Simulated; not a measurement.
# The cost of calculations on CH7N3W

CH7N3W (SMILES [CH3][W](=[NH])(=[NH])[NH2]) has 12 atoms, and is taken here as neutral and with spin multiplicity 1. A run at the CCSD(T)/def2-TZVPP level (278 basis functions) took 7.4 min, on 4 threads of an Arm Neoverse V2. Every run below took under ten minutes.

Neighbour distances: W–N 1.76 to 1.95 Å, W–C 2.13 Å, N–H 1.01 Å, C–H 1.09 Å. Single points, run with an electronic-structure code. Settings: core potential. Hardware for each run: 4 threads of an Arm Neoverse V2.

| Method | Basis | Energy (hartree) | Correlation energy (hartree) | HOMO–LUMO gap (eV) | Dipole (D) | Wall time | Notes |
| --- | --- | --- | --- | --- | --- | --- | --- |
| LDA | def2-TZVPP (278 functions) | −272.02713 | – | 4.56 | – | 1.6 s |  |
| revPBE-D4 | def2-TZVPP (278 functions) | −273.90452 | – | 4.58 | – | 2.7 s |  |
| B97M-V | def2-TZVPP (278 functions) | −273.82716 | – | 5.04 | – | 13 s |  |
| r²SCAN-D4 | def2-TZVPP (278 functions) | −273.78520 | – | 4.94 | 1.43 | 6.5 s | also forces |
| HSE06-D4 | def2-TZVPP (278 functions) | −273.59447 | – | 5.89 | – | 4.0 s |  |
| PBE0-D4 | def2-TZVPP (278 functions) | −273.60639 | – | 6.67 | – | 3.6 s |  |
| ωB97X-V | def2-TZVPP (278 functions) | −273.74326 | – | 11.20 | – | 11 s |  |
| PBE-QIDH | def2-TZVPP (278 functions) | −273.47320 | – | – | – | 8.0 s | 4 frozen orbitals |
| MP2 | def2-QZVPP (519 functions) | −273.28143 | −1.45344 | – | – | 26 s | 4 frozen orbitals |
| RPA@PBE | def2-TZVPP (278 functions) | −273.72662 | −1.98271 | – | – | 9.0 s | 4 frozen orbitals |
| CCSD(T) | def2-TZVPP (278 functions) | −273.19866 | −1.38189 | – | – | 7.4 min | 4 frozen orbitals |

With matching settings and hardware, PBE-QIDH/def2-TZVPP took about 5.0 times as long as LDA/def2-TZVPP, RPA@PBE/def2-TZVPP about 5.6 times and CCSD(T)/def2-TZVPP about 280 times. No ratio to LDA/def2-TZVPP is drawn for r²SCAN-D4/def2-TZVPP or MP2/def2-QZVPP, since the runs differ in settings.

The CCSD(T)/def2-TZVPP run was launched with `dft run in.yaml --threads 4 --pin off --events-out ev --progress --plain --max-ram 11315MiB`.

Each time is the wall time of a single run on a shared host, where other jobs can slow it. The times of the program are those of a development build of December 2026. Unless noted, its times include a search for a lower state from other starts. Results belong to these settings; their convergence is not shown here.
